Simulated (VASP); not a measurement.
# The cost of calculations on BaPb

The system is a crystal of composition BaPb. A run at the r²SCAN level (2 atoms, 5×5×5 k mesh) finished in 61 s in VASP, with 1 MPI rank on an Intel Xeon Platinum 8481C (Sapphire Rapids). Every run below took under five minutes.

Cell: 2 atoms, space group Fm-3m, edges of 4.728 Å, angles of 60°, 37.36 Å³ per atom. Single points, run with VASP 6.6.1. Settings: a 5×5×5 k mesh; no spin polarisation.

| Method | Basis | Gap (eV) | Pressure (GPa) | Wall time | Hardware | Notes |
| --- | --- | --- | --- | --- | --- | --- |
| LDA | PAW (Ba_sv, Pb_d), 500 eV | none | 4.7 | 27 s | 1 MPI rank, Intel Xeon (Emerald Rapids) | also fields on a grid |
| r²SCAN | PAW (Ba_sv, Pb_d), 550 eV | none | 8.1 | 61 s | 1 MPI rank, Intel Xeon Platinum 8481C (Sapphire Rapids) |  |

No ratio is drawn from the two times, since the runs differ in hardware and settings. The time of r²SCAN includes a first step with PBE, which took 14 s. A busy host probably lengthened the run of LDA.

Each step of the r²SCAN run was launched with `mpirun -np 1 vasp_std > vasp.out`.

Times are wall-clock times, each measured once on a host shared with other jobs, which makes it rough. Results belong to these settings; their convergence is not shown here.
